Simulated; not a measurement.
Timings for C2H2Al: PBE, CCSD(T) and more

C2H2Al has 5 atoms, and is taken here as neutral and with spin multiplicity 2. A run at the CCSD(T)/def2-TZVPP level (132 basis functions) finished in 18 s, on 2 threads of an Arm Neoverse V2.

Neighbour distances: Al–C 1.91 Å, C–C 1.21 Å, Al–H 1.60 Å, C–H 1.07 Å. Single points, run with an electronic-structure code. Settings: def2-TZVPP (132 functions); unrestricted. Each run used 2 threads of an Arm Neoverse V2.

Method     Energy (hartree)  Correlation energy (hartree)  Wall time  Notes
PBE-D4     −319.52656        –                             1.6 s
r²SCAN-D4  −319.69064        –                             4.3 s
B3LYP-D4   −319.79840        –                             2.3 s
PBE0-D4    −319.55256        –                             2.2 s
ωB97M-V    −319.71370        –                             7.0 s
CCSD(T)    −319.15527        −0.39143                      18 s       7 frozen orbitals

No ratio to PBE-D4 is drawn for the higher levels, because of different settings or searches for a lower state.

Another geometry was used too. Neighbour distances: Al–C 1.93 Å, C–C 1.22 Å, Al–H 1.60 Å, C–H 1.08 Å. Single points, computed with an electronic-structure code. Settings: def2-TZVPP (132 functions); unrestricted. Each one ran with 1 thread of an Arm Neoverse V1.

Method  Energy (hartree)  Correlation energy (hartree)  Wall time  Notes
PBE     −319.52373        –                             3.3 s
HF      −318.76284        –                             5.4 s
MP2     −319.11647        −0.35363                      4.5 s      7 frozen orbitals

No ratio to PBE is drawn for MP2, because of searches for a lower state.

The CCSD(T) run was launched with:
    dft run in.yaml --threads 2 --pin off --events-out ev --progress --plain --max-ram 4352MiB

Times are wall-clock times, each measured once on a shared host, where other jobs can slow it. The program was a development build of December 2026, and later builds may differ in speed. Unless noted, its times include a search for a lower state from other starts. The results hold for the settings shown, and need not be converged.
